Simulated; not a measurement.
# Timings for CHP2: PBE, CCSDT(Q) and more

CHP2 has 4 atoms, and is taken here with a charge of +1 and with spin multiplicity 5, which need not be its ground state. A run at the CCSDT(Q)/cc-pVDZ level (55 basis functions) finished in 2.8 min, on 1 thread of an Arm Neoverse N1. Every run below took under five minutes.

Neighbour distances: C–P 1.66 to 1.75 Å, P–H 1.43 Å. Single points, run with an electronic-structure code. Settings: unrestricted. Each one ran with 1 thread of an Arm Neoverse N1.

| Method | Basis | Energy (hartree) | Correlation energy (hartree) | Wall time | Notes |
| --- | --- | --- | --- | --- | --- |
| LDA | cc-pVDZ (55 functions) | −717.95637 | – | 8.0 s |  |
| PBE | cc-pVDZ (55 functions) | −720.49907 | – | 16 s |  |
| r²SCAN | cc-pVDZ (55 functions) | −720.79094 | – | 46 s |  |
| HF | cc-pVDZ (55 functions) | −719.46952 | – | 4.7 s |  |
| B3LYP | cc-pVDZ (55 functions) | −720.89825 | – | 9.5 s |  |
| PBE0 | cc-pVDZ (55 functions) | −720.55875 | – | 11 s |  |
| ωB97M-V | cc-pVDZ (55 functions) | −720.80460 | – | 43 s |  |
| B2PLYP | cc-pVDZ (55 functions) | −720.56029 | – | 13 s | 11 frozen orbitals |
| MP2 | 6-31G (37 functions) | −719.45755 | −0.12494 | 4.2 s | 11 frozen orbitals |
| RPA@PBE | cc-pVDZ (55 functions) | −719.93065 | −0.49423 | 25 s | 11 frozen orbitals |
| CCSD(T) | cc-pVDZ (55 functions) | −719.78068 | −0.31117 | 42 s | 11 frozen orbitals |
| CCSDT(Q) | cc-pVDZ (55 functions) | −719.78393 | −0.31442 | 2.8 min | 11 frozen orbitals |

No ratio to PBE/cc-pVDZ is drawn for the higher levels, because of different settings or searches for a lower state. CCSDT(Q)/cc-pVDZ lies 3.25 millihartree below CCSD(T)/cc-pVDZ.

The CCSDT(Q)/cc-pVDZ run was launched with `dft run in.yaml --threads 1 --pin off --events-out ev --progress --plain --max-ram 2393MiB`.

Times are wall-clock times, each measured once on a shared host, where other jobs can slow it. The times of the program are those of a development build of December 2026. Unless noted, its times include a search for a lower state from other starts. Results belong to these settings; their convergence is not shown here.
